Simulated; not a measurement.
# The cost of calculations on Mo3P3

Mo3P3 has 6 atoms, and is taken here as neutral and with spin multiplicity 2. A run at the MP2/def2-TZVP level (231 basis functions) needed 63 s, on 4 threads of an AMD EPYC 7R43 (Zen 3), building on an earlier run.

Neighbour distances: Mo–Mo 2.34 to 3.00 Å, Mo–P 2.24 to 2.41 Å. Single points, computed with an electronic-structure code. Settings: def2-TZVP (231 functions); unrestricted; no search from other starts; core potential; started from an earlier run. Each run used 4 threads of an AMD EPYC 7R43 (Zen 3).

| Method | Energy (hartree) | Correlation energy (hartree) | Dipole (D) | Wall time | Notes |
| --- | --- | --- | --- | --- | --- |
| PBE-D4 | −1228.42720 | – | 2.09 | 23 s | also forces |
| r²SCAN-D4 | −1228.79401 | – | – | 47 s |  |
| HF | −1224.79154 | – | – | 73 s |  |
| LC-ωPBE | −1228.32338 | – | – | 72 s |  |
| PBE0-D4 | −1228.32153 | – | – | 41 s |  |
| MP2 | −1226.40650 | −1.61493 | – | 63 s | 15 frozen orbitals |

No ratio to PBE-D4 is drawn for the higher levels, since the runs differ in settings. ⟨S²⟩ of the unrestricted determinant reaches 5.93, against 0.75 for a pure spin state.

The MP2 run was launched with `dft run in.yaml --threads 4 --pin off --events-out ev --progress --plain --max-ram 4787MiB`.

Each time is the wall time of a single run on a shared host, where other jobs can slow it. The program was a development build of December 2026, and later builds may differ in speed. The results hold for the settings shown, and need not be converged.
